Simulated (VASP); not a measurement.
# How long does r²SCAN take for AcOs?

The system is a crystal of composition AcOs. A run at the r²SCAN level (2 atoms, 10×10×10 k mesh) finished in 2.7 min in VASP, with 1 MPI rank on an Intel Xeon. Every run below took under five minutes.

Cell: 2 atoms, space group Pm-3m, edges of 3.697 Å, angles of 90°, 25.27 Å³ per atom. Single points, run with VASP 6.6.1. Settings: no spin polarisation. Hardware for each run: 1 MPI rank on an Intel Xeon.
- PBE (plane waves to 600 eV with PAW (Ac, Os); 6×6×6 mesh): 14 s; no gap, pressure 0.0 GPa
- r²SCAN (plane waves to 800 eV with PAW (Ac, Os); 10×10×10 mesh): 2.7 min; no gap, pressure 0.0 GPa

No ratio is drawn from the two times, since the runs differ in settings. The time of r²SCAN includes a first step with PBE, which took 41 s.

Each step of the r²SCAN run was launched with `mpirun -np 1 vasp_std > vasp.out`.

Times are wall-clock times, each measured once on a host shared with other jobs, which makes it rough. Results belong to these settings; their convergence is not shown here.
